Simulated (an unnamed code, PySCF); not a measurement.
# What r²SCAN and CCSD(T) cost for C7H6FN

C7H6FN (SMILES C=Cc1cccnc1F) has 15 atoms, and is taken here as neutral and with spin multiplicity 1. A run at the CCSD(T)/def2-SVP level (156 basis functions) took 4.7 min in the unnamed code, on 2 threads of an AMD EPYC (Zen 3). Every run below took under five minutes.

Neighbour distances: C–F 1.34 Å, C–N 1.31 to 1.34 Å, C–C 1.34 to 1.47 Å, C–H 1.09 to 1.10 Å. Single points, computed with the unnamed code. Each run used 2 threads of an AMD EPYC (Zen 3).

| Method | Basis | Energy (hartree) | Correlation energy (hartree) | Wall time | Notes |
| --- | --- | --- | --- | --- | --- |
| MP2 | def2-TZVPP (363 functions) | −424.13356 | −1.53780 | 71 s | 9 frozen orbitals |
| CCSD(T) | def2-SVP (156 functions) | −423.45945 | −1.34468 | 4.7 min | 9 frozen orbitals |

No ratio is drawn from the two times, since the runs differ in settings.

Another geometry was used too. Neighbour distances: C–F 1.34 Å, C–N 1.31 to 1.32 Å, C–C 1.33 to 1.46 Å, C–H 1.08 Å. Single point, computed with PySCF 2.14.0 (with in-house routines). Settings: def2-SVP (156 functions); density fitting; continuum solvent, dichloromethane; B3LYP. Result: energy −424.62189 hartree, HOMO–LUMO gap 5.06 eV, dipole 3.97 D.

Neighbour distances: C–F 1.34 Å, C–N 1.31 to 1.32 Å, C–C 1.33 to 1.46 Å, C–H 1.08 Å. Single point, run with the unnamed code. Settings: def2-SVP (156 functions); no search from other starts. r²SCAN-D4 took 11 s on 2 threads of an AMD EPYC (Zen 3). Result: energy −424.38524 hartree, HOMO–LUMO gap 3.86 eV.

The CCSD(T)/def2-SVP run was launched with `dft run input.yaml --threads 2 --pin off --max-ram 5220MiB --events-out events.jsonl --progress --plain --runs-dir runs`.

Times are wall-clock times, each measured once on a host shared with other jobs, which makes it rough. The unnamed code was a development build of December 2026, and later builds may differ in speed. Unless noted, its times include a search for a lower state from other starts. Results belong to these settings; their convergence is not shown here.
